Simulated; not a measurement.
What PBE and PBE0 cost for NiH10O5Cl

NiH10O5Cl has 17 atoms, and is taken here with a charge of +1 and with spin multiplicity 3, which need not be its ground state. A geometry optimisation at the PBE0-D4/def2-TZVP level (297 basis functions) finished in 8.6 min, on 4 threads of an Arm Neoverse N1.

Neighbour distances at the start: Ni–Cl 2.34 Å, Ni–O 2.08 to 2.10 Å, O–H 0.98 to 0.99 Å. Geometry optimisations, run with an electronic-structure code. Settings: unrestricted.

Method   Basis                      Energy (hartree)  Wall time  Hardware
PBE-D4   def2-SVP (169 functions)   −2349.11596       35 s       4 threads, Intel Xeon Platinum 8488C (Sapphire Rapids)
HF       def2-SVP (169 functions)   −2345.85983       2.3 min    4 threads, Intel Xeon Platinum 8488C (Sapphire Rapids)
PBE0-D4  def2-TZVP (297 functions)  −2350.00700       8.6 min    4 threads, Arm Neoverse N1

No ratio to PBE-D4/def2-SVP is drawn for PBE0-D4/def2-TZVP, since the runs differ in hardware and settings.

The PBE0-D4/def2-TZVP run was launched with:
    dft run input.yaml --threads 4 --pin off --max-ram 10240MiB --backend cpu --events-out ev --progress --plain --runs-dir out

Each time is the wall time of a single run on a host shared with other jobs, which makes it rough. The times of the program are those of a development build of December 2026. Unless noted, its times include a search for a lower state from other starts. Results belong to these settings; their convergence is not shown here.
